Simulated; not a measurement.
# The cost of calculations on HfNi

The system is a periodic cell of composition HfNi. A run at the r²SCAN level (2 atoms, 14×14×10 k mesh) finished in 20 s, on 1 thread of an Arm Neoverse V2. Every run below took under a minute.

Cell: 2 atoms, edges of 3.193, 3.193 and 3.163 Å, angles of 90°, 16.13 Å³ per atom. Single points with forces and stress, run with an electronic-structure code. Settings: a 14×14×10 k mesh. Each one ran with 1 thread of an Arm Neoverse V2.
- PBE (plane waves to 420 eV with PAW; spin-polarised; also populations): 45 s; no gap, pressure 0.0 GPa
- r²SCAN (plane waves to 500 eV with PAW; no spin polarisation): 20 s; no gap, pressure −3.6 GPa

No cost ratio is given, since the runs differ in settings.

The r²SCAN run was launched with `dft run input.yaml --threads 1 --pin off --max-ram 2560MiB --backend cpu --events-out ev --progress --plain --runs-dir out`.

Each time is the wall time of a single run on a host shared with other jobs, which makes it rough. The program was a development build of December 2026, and later builds may differ in speed. Some runs may not have reached the lowest state. Results belong to these settings; their convergence is not shown here.
